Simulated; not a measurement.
# CaMg2C3: results and run times by method

The system is a crystal of composition CaMg2C3. A run at the r²SCAN level (6 atoms, 10×6×6 k mesh) finished in 33 s, on 1 thread of an Intel Xeon 6975P-C (Granite Rapids), building on an earlier run. Every run below took under a minute.

Starting cell: 6 atoms, space group Cmmm, edges of 5.476, 5.476 and 2.989 Å, angles of 90°, 90° and 113.5°, 13.70 Å³ per atom. Relaxation of cell and atoms, computed with an electronic-structure code. Settings: plane waves to 420 eV with PAW; a 3×3×5 k mesh; no spin polarisation. PBE took 12 s on 1 thread of an Intel Xeon 6975P-C (Granite Rapids). Result: relaxed volume 16.02 Å³/atom, no gap.

Another cell: 6 atoms, space group P-1, edges of 3.591, 5.280 and 5.923 Å, angles of 113.6°, 62.2° and 104.3°, 15.13 Å³ per atom. Single point with analysis of states, run with an electronic-structure code. Settings: plane waves to 500 eV with PAW; a 10×6×6 k mesh; no spin polarisation; started from an earlier run. r²SCAN took 33 s on 1 thread of an Intel Xeon 6975P-C (Granite Rapids). Result: gap 0.07 eV.

The r²SCAN run was launched with `dft run input.yaml --threads 1 --pin off --max-ram 2560MiB --backend cpu --events-out ev --progress --plain --runs-dir out`.

Each time is the wall time of a single run on a shared host, where other jobs can slow it. The program was a development build of December 2026, and later builds may differ in speed. Gaps are read on the k mesh, which can miss the band edges. Results belong to these settings; their convergence is not shown here.
